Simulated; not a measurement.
# Timings for C6V: PBE, CCSD(T) and more

C6V has 7 atoms, and is taken here with a charge of +1 and with spin multiplicity 1. A run at the CCSD(T)/def2-TZVP level (231 basis functions) finished in 13 min, on 4 threads of an Arm Neoverse V2, building on an earlier run.

Neighbour distances: V–C 1.94 Å, C–C 1.29 to 1.33 Å. Single points, computed with an electronic-structure code. Settings: def2-TZVP (231 functions); no search from other starts; started from an earlier run. Each one ran with 4 threads of an Arm Neoverse V2.

| Method | Energy (hartree) | Correlation energy (hartree) | HOMO–LUMO gap (eV) | Wall time | Notes |
| --- | --- | --- | --- | --- | --- |
| PBE-D4 | −1171.44785 | – | 0.12 | 17 s | also forces |
| r²SCAN-D4 | −1171.77252 | – | 0.68 | 47 s |  |
| BHLYP-D4 | −1171.73552 | – | 4.70 | 18 s |  |
| HSE06-D4 | −1171.40505 | – | 2.29 | 15 s |  |
| PBE0-D4 | −1171.42280 | – | 3.06 | 15 s |  |
| RPA@PBE | −1171.23790 | −2.01329 | – | 38 s | 11 frozen orbitals |
| CCSD(T) | −1170.70422 | −1.31937 | – | 13 min | 11 frozen orbitals |

No ratio to PBE-D4 is drawn for the higher levels, since the runs differ in settings. The T1 diagnostic reaches 0.057, so coupled cluster is less dependable here than usual.

The CCSD(T) run was launched with `dft run in.yaml --threads 4 --pin off --events-out ev --progress --plain --max-ram 4787MiB`.

Times are wall-clock times, each measured once on a shared host, where other jobs can slow it. The times of the program are those of a development build of December 2026. Results belong to these settings; their convergence is not shown here.
